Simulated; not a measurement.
The cost of calculations on Al2Si2

Al2Si2 has 4 atoms, and is taken here with a charge of +1 and with spin multiplicity 2. A run at the PBE0-D4/def2-TZVP level (148 basis functions) finished in 10 s, on 4 threads of an Arm Neoverse V2, building on an earlier run. Every run below took under a minute.

Neighbour distances: Al–Si 2.48 Å, Al–Al 2.42 Å. Single points, run with an electronic-structure code. Settings: def2-TZVP (148 functions); unrestricted; no search from other starts; started from an earlier run. Each one ran with 4 threads of an Arm Neoverse V2.

Method     Energy (hartree)  Wall time
PBE-D4     −1062.96528       2.7 s
r²SCAN-D4  −1063.39592       15 s
PBE0-D4    −1063.03895       10 s

No ratio to PBE-D4 is drawn for r²SCAN-D4 or PBE0-D4, because of a start from an earlier run. ⟨S²⟩ of the unrestricted determinant reaches 0.93, against 0.75 for a pure spin state.

The PBE0-D4 run was launched with:
    dft run in.yaml --threads 4 --pin off --events-out ev --progress --plain --max-ram 3916MiB

Each time is the wall time of a single run on a host shared with other jobs, which makes it rough. The times of the program are those of a development build of December 2026. The results hold for the settings shown, and need not be converged.
